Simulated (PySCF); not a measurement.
C6H12Cl2 at 2 levels of theory: results, times and hardware

C6H12Cl2 (SMILES CC(Cl)CCC(C)Cl) has 20 atoms, and is taken here as neutral and with spin multiplicity 1. An NMR calculation at the X3LYP/pcSseg-1 level (210 basis functions) finished in 35 s in PySCF, on 1 thread of an AMD EPYC 7B13 (Zen 3).

Neighbour distances: C–Cl 1.79 Å, C–C 1.52 to 1.53 Å, C–H 1.09 Å. NMR calculation, run with PySCF 2.14.0 (with in-house routines). Settings: pcSseg-1 (210 functions); density fitting; continuum solvent, cyclohexane. X3LYP took 35 s on 1 thread of an AMD EPYC 7B13 (Zen 3). Result: mean C shielding 133.9 ppm, mean H shielding 29.71 ppm, HOMO–LUMO gap 9.02 eV.

Another geometry was used too. Neighbour distances: C–Cl 1.80 Å, C–C 1.52 to 1.53 Å, C–H 1.09 Å. NMR calculation, run with PySCF 2.14.0 (with in-house routines). Settings: pcSseg-1 (210 functions); density fitting; continuum solvent, acetone. KT3 took 25 s on 1 thread of an AMD EPYC 7B13 (Zen 3). Result: mean C shielding 138.0 ppm, mean H shielding 29.61 ppm, HOMO–LUMO gap 6.99 eV.

Each time is the wall time of a single run on a host shared with other jobs, which makes it rough. The results hold for the settings shown, and need not be converged.
